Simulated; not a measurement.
# What HF and B3LYP cost for WH6SOF2

WH6SOF2 has 11 atoms, and is taken here as neutral and with spin multiplicity 1. A geometry optimisation at the B3LYP/def2-SVP level (122 basis functions) took 92 s, on 4 threads of an Arm Neoverse V2. Every run below took under five minutes.

Neighbour distances at the start include: W–F 1.88 Å, W–O 1.93 Å, W–H 1.68 to 1.69 Å, S–H 1.36 to 1.38 Å. No bond of normal length joins WH4OF2 and H2S, which come within 2.22 Å. Geometry optimisation, run with an electronic-structure code. Settings: def2-SVP (122 functions); core potential. B3LYP took 92 s on 4 threads of an Arm Neoverse V2. Result: energy −743.58456 hartree, dipole 5.30 D.

Neighbour distances at the start include: W–F 1.87 to 1.88 Å, W–O 1.88 Å, W–H 1.65 to 1.66 Å, S–H 1.33 to 1.37 Å. No bond of normal length joins WH4OF2 and H2S, which come within 2.13 Å. Geometry optimisation, run with an electronic-structure code. Settings: def2-SVP (122 functions); core potential. HF took 72 s on 2 threads of an Arm Neoverse V1. Result: energy −740.82105 hartree, dipole 5.18 D.

The B3LYP run was launched with `dft run input.yaml --threads 4 --pin off --max-ram 5120MiB --backend cpu --events-out ev --progress --plain --runs-dir out`.

Each time is the wall time of a single run on a host shared with other jobs, which makes it rough. The program was a development build of December 2026, and later builds may differ in speed. Unless noted, its times include a search for a lower state from other starts. Results belong to these settings; their convergence is not shown here.
